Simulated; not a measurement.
# The cost of calculations on CH7AlInNS

CH7AlInNS has 12 atoms, and is taken here as neutral and with spin multiplicity 1. A run at the CCSD(T)/def2-SVP level (125 basis functions) finished in 4.3 s, on 4 threads of an Intel Xeon 6975P-C (Granite Rapids).

Neighbour distances include: In–C 2.13 Å, C–S 1.76 Å, Al–N 1.96 Å, Al–C 1.98 Å. Single points, computed with an electronic-structure code. Settings: core potential. Each one ran with 4 threads of an Intel Xeon 6975P-C (Granite Rapids).

| Method | Basis | Energy (hartree) | Correlation energy (hartree) | HOMO–LUMO gap (eV) | Dipole (D) | Wall time | Notes |
| --- | --- | --- | --- | --- | --- | --- | --- |
| BLYP-D4 | def2-TZVPP (294 functions) | −927.77300 | – | 3.05 | – | 1.9 s |  |
| revPBE-D4 | def2-TZVPP (294 functions) | −927.76777 | – | 3.19 | – | 1.8 s |  |
| B97M-V | def2-TZVPP (294 functions) | −927.68773 | – | 3.37 | – | 6.5 s |  |
| r²SCAN-D4 | def2-TZVPP (294 functions) | −927.80718 | – | 3.54 | 2.23 | 3.7 s | also forces |
| HSE06-D4 | def2-TZVPP (294 functions) | −927.46325 | – | 4.12 | – | 3.2 s |  |
| PBE0-D4 | def2-TZVPP (294 functions) | −927.48431 | – | 4.87 | – | 2.9 s |  |
| r²SCANh-D4 | def2-TZVPP (294 functions) | −927.78475 | – | 4.18 | – | 4.3 s |  |
| PBE-QIDH | def2-TZVPP (294 functions) | −927.08295 | – | – | – | 6.0 s | 16 frozen orbitals |
| MP2 | def2-TZVPP (294 functions) | −926.00770 | −0.94989 | – | – | 3.7 s | 16 frozen orbitals |
| RPA@PBE | def2-TZVPP (294 functions) | −926.52448 | −1.54160 | – | – | 5.5 s | 16 frozen orbitals |
| CCSD(T) | def2-SVP (125 functions) | −925.41186 | −0.69421 | – | – | 4.3 s | 16 frozen orbitals |

At the same numerical settings on the same kind of machine, PBE-QIDH/def2-TZVPP took about 3.2 times as long as BLYP-D4/def2-TZVPP, MP2/def2-TZVPP about 2.0 times and RPA@PBE/def2-TZVPP about 3.0 times. No ratio to BLYP-D4/def2-TZVPP is drawn for r²SCAN-D4/def2-TZVPP or CCSD(T)/def2-SVP, since the runs differ in settings.

The CCSD(T)/def2-SVP run was launched with `dft run in.yaml --threads 4 --pin off --events-out ev --progress --plain --max-ram 10444MiB`.

Times are wall-clock times, each measured once on a host shared with other jobs, which makes it rough. The program was a development build of December 2026, and later builds may differ in speed. Unless noted, its times include a search for a lower state from other starts. Results belong to these settings; their convergence is not shown here.
